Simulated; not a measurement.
# SiH2TeCl: results and run times by method

SiH2TeCl has 5 atoms, and is taken here with a charge of +1 and with spin multiplicity 1. A run at the CCSD(T)/def2-TZVPP level (162 basis functions) took 43 s, on 2 threads of an Arm Neoverse V1. Every run below took under a minute.

Neighbour distances: Si–Te 2.84 Å, Si–Cl 2.02 Å, Te–H 1.66 Å. Single points, computed with an electronic-structure code. Settings: def2-TZVPP (162 functions); core potential. Each one ran with 2 threads of an Arm Neoverse V1.
- PBE-D4: 1.8 s; energy −1018.34400 hartree
- r²SCAN-D4: 4.5 s; energy −1018.72271 hartree
- B3LYP-D4: 2.4 s; energy −1018.81253 hartree
- PBE0-D4: 2.8 s; energy −1018.41821 hartree, HOMO–LUMO gap 4.19 eV
- ωB97M-V: 8.5 s; energy −1018.60507 hartree
- CCSD(T) (14 frozen orbitals): 43 s; energy −1017.15997 hartree, correlation energy −0.78687 hartree

At the same numerical settings on the same kind of machine, r²SCAN-D4 took about 2.5 times as long as PBE-D4, ωB97M-V about 4.7 times and CCSD(T) about 24 times.

The CCSD(T) run was launched with `dft run in.yaml --threads 2 --pin off --events-out ev --progress --plain --max-ram 4352MiB`.

Times are wall-clock times, each measured once on a host shared with other jobs, which makes it rough. The times of the program are those of a development build of December 2026. Unless noted, its times include a search for a lower state from other starts. Results belong to these settings; their convergence is not shown here.
